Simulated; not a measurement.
Mg5H6 at 8 levels of theory: results, times and hardware

Mg5H6 has 11 atoms, and is taken here as neutral and with spin multiplicity 1. A run at the CCSD(T)/def2-TZVP level (196 basis functions) needed 3.7 min, on 4 threads of an Arm Neoverse V2, building on an earlier run. Every run below took under five minutes.

Neighbour distances: Mg–Mg 2.89 to 3.46 Å, Mg–H 1.71 to 2.09 Å. Single points, computed with an electronic-structure code. Settings: def2-TZVP (196 functions); no search from other starts; started from an earlier run. Hardware for each run: 4 threads of an Arm Neoverse V2.

Method     Energy (hartree)  Correlation energy (hartree)  HOMO–LUMO gap (eV)  Dipole (D)  Wall time  Notes
PBE-D4     −1003.32915       –                             1.70                4.94        2.5 s      also forces
revPBE-D4  −1003.76575       –                             1.70                –           2.1 s
r²SCAN-D4  −1003.81181       –                             1.81                –           4.7 s
BHLYP-D4   −1003.95866       –                             4.12                –           3.3 s
PBE0-D4    −1003.42637       –                             2.86                –           3.5 s
ωB97X-V    −1003.76798       –                             6.08                –           9.5 s
RPA@PBE    −1003.14713       −1.72558                      –                   –           5.5 s      5 frozen orbitals
CCSD(T)    −1002.61680       −1.14641                      –                   –           3.7 min    5 frozen orbitals

No ratio to PBE-D4 is drawn for the higher levels, since the runs differ in settings.

The CCSD(T) run was launched with:
    dft run in.yaml --threads 4 --pin off --events-out ev --progress --plain --max-ram 4787MiB

Times are wall-clock times, each measured once on a shared host, where other jobs can slow it. The program was a development build of December 2026, and later builds may differ in speed. The results hold for the settings shown, and need not be converged.
